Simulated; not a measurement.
# The cost of calculations on CH7GaO

CH7GaO has 10 atoms, and is taken here as neutral and with spin multiplicity 1. A geometry optimisation at the PBE0/def2-SVP level (95 basis functions) took 24 s, on 2 threads of an Arm Neoverse V1.

Neighbour distances at the start include: Ga–O 1.79 Å, Ga–C 1.98 Å, Ga–H 1.57 Å, O–H 0.96 Å. No bond of normal length joins CH5GaO and H2, which come within 2.20 Å. Geometry optimisation, run with an electronic-structure code. Settings: def2-SVP (95 functions). PBE0 took 24 s on 2 threads of an Arm Neoverse V1. Result: energy −2041.65865 hartree, dipole 2.24 D.

Neighbour distances at the start include: Ga–O 1.79 Å, Ga–C 1.96 Å, Ga–H 1.56 Å, O–H 0.97 Å. No bond of normal length joins CH5GaO and H2, which come within 2.22 Å. Geometry optimisation, run with an electronic-structure code. Settings: def2-SVP (95 functions). r²SCAN took 10 s on 4 threads of an Arm Neoverse V2. Result: energy −2041.97423 hartree, dipole 2.21 D.

The PBE0 run was launched with `dft run input.yaml --threads 2 --pin off --max-ram 3072MiB --backend cpu --events-out ev --progress --plain --runs-dir out`.

Each time is the wall time of a single run on a shared host, where other jobs can slow it. The program was a development build of December 2026, and later builds may differ in speed. Unless noted, its times include a search for a lower state from other starts. Results belong to these settings; their convergence is not shown here.
